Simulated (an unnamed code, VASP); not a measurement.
# What PBE and r²SCAN cost for Na4MgC6N6S6

The system is a periodic cell of composition Na4MgC6N6S6. A run at the r²SCAN level (46 atoms, 4×4×2 k mesh) finished in 5.1 min in VASP, on one NVIDIA H100 GPU and 4 MPI ranks on an AMD EPYC 7R13 (Zen 3).

Cell: 46 atoms, space group P-31c, edges of 8.638, 8.638 and 13.993 Å, angles of 90°, 90° and 120°, 19.66 Å³ per atom. Single point with forces, stress and field gradients, computed with VASP 6.6.1. Settings: plane waves to 580 eV with PAW (C, Mg, N, Na_pv, S); a 4×4×2 k mesh; no spin polarisation. r²SCAN took 5.1 min on one NVIDIA H100 GPU and 4 MPI ranks on an AMD EPYC 7R13 (Zen 3). Result: gap 4.88 eV, pressure −1.3 GPa, largest force 0.436 eV/Å.

The time of r²SCAN includes a first step with PBE, which took 2.2 min.

Starting cell: 46 atoms, space group P-31c, edges of 8.638, 8.638 and 13.993 Å, angles of 90°, 90° and 120°, 19.66 Å³ per atom. Relaxation of the atoms, run with the unnamed code. Further output: populations and field gradients. Settings: plane waves to 420 eV with PAW; a 4×4×2 k mesh; no spin polarisation; PBE. Result: gap 4.25 eV.

Each step of the r²SCAN run was launched with `mpirun -np 4 vasp_std > vasp.out`.

Each time is the wall time of a single run on a shared host, where other jobs can slow it. Other jobs may have used the GPU too. Gaps are read on the k mesh, which can miss the band edges. The results hold for the settings shown, and need not be converged.
